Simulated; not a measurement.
# In3: results and run times by method

In3 has 3 atoms, and is taken here with a charge of +1 and with spin multiplicity 1. A run at the CCSD(T)/def2-TZVPP level (150 basis functions) needed 49 s, on 2 threads of an AMD EPYC 7R43 (Zen 3), building on an earlier run.

No bond of normal length joins In, In and In, which come within 3.64 Å. Single points, run with an electronic-structure code. Settings: no search from other starts; core potential; started from an earlier run. Each one ran with 2 threads of an AMD EPYC 7R43 (Zen 3).

| Method | Basis | Energy (hartree) | Correlation energy (hartree) | HOMO–LUMO gap (eV) | Wall time | Notes |
| --- | --- | --- | --- | --- | --- | --- |
| PBE-D4 | def2-TZVP (150 functions) | −570.24930 | – | 0.23 | 3.3 s | also forces |
| B97M-V | def2-TZVP (150 functions) | −570.22711 | – | 0.15 | 13 s |  |
| r²SCAN-D4 | def2-TZVP (150 functions) | −570.42439 | – | 0.49 | 5.0 s |  |
| HF | def2-TZVP (150 functions) | −567.47378 | – | 4.73 | 9.5 s |  |
| B3LYP-D4 | def2-TZVP (150 functions) | −570.44870 | – | 1.11 | 6.0 s |  |
| LC-ωPBE | def2-TZVP (150 functions) | −570.24847 | – | 4.89 | 7.0 s |  |
| ωB97M-V | def2-TZVP (150 functions) | −570.05548 | – | 4.38 | 23 s |  |
| B2PLYP | def2-TZVP (150 functions) | −569.58945 | – | – | 11 s | 12 frozen orbitals |
| MP2 | def2-TZVP (150 functions) | −568.25928 | −0.78548 | – | 5.5 s | 12 frozen orbitals |
| RPA@PBE | def2-TZVP (150 functions) | −568.51079 | −1.08087 | – | 16 s | 12 frozen orbitals |
| CCSD(T) | def2-TZVPP (150 functions) | −568.26894 | −0.79514 | – | 49 s | 12 frozen orbitals |

No ratio to PBE-D4/def2-TZVP is drawn for the higher levels, since the runs differ in settings.

The CCSD(T)/def2-TZVPP run was launched with `dft run in.yaml --threads 2 --pin off --events-out ev --progress --plain --max-ram 4352MiB`.

Each time is the wall time of a single run on a shared host, where other jobs can slow it. The times of the program are those of a development build of December 2026. The results hold for the settings shown, and need not be converged.
